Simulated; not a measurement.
Si3O3: results and run times by method

Si3O3 has 6 atoms, and is taken here as neutral and with spin multiplicity 3, which need not be its ground state. A run at the MP2/def2-TZVP level (204 basis functions) finished in 6.0 s, on 4 threads of an Arm Neoverse V1, building on an earlier run. Every run below took under a minute.

Neighbour distances: Si–O 1.69 Å. Single points, run with an electronic-structure code. Settings: unrestricted; no search from other starts. Hardware for each run: 4 threads of an Arm Neoverse V1.

Method     Basis                      Energy (hartree)  Correlation energy (hartree)  Wall time  Notes
PBE-D4     def2-TZVP (204 functions)  −1093.72640       –                             4.2 s      started from an earlier run
r²SCAN-D4  def2-TZVP (204 functions)  −1094.20183       –                             9.5 s      started from an earlier run
HF         def2-TZVP (204 functions)  −1091.65399       –                             10 s       started from an earlier run
B3LYP-D4   6-31G (66 functions)       −1094.07924       –                             1.6 s
PBE0-D4    def2-TZVP (204 functions)  −1093.78374       –                             7.0 s      started from an earlier run
PBE-QIDH   def2-TZVP (204 functions)  −1093.47948       –                             12 s       18 frozen orbitals; started from an earlier run
MP2        def2-TZVP (204 functions)  −1092.59758       −0.94358                      6.0 s      18 frozen orbitals; started from an earlier run

No ratio to PBE-D4/def2-TZVP is drawn for the higher levels, because of different settings or a start from an earlier run.

The MP2/def2-TZVP run was launched with:
    dft run in.yaml --threads 4 --pin off --events-out ev --progress --plain --max-ram 4787MiB

Each time is the wall time of a single run on a shared host, where other jobs can slow it. The program was a development build of December 2026, and later builds may differ in speed. Results belong to these settings; their convergence is not shown here.
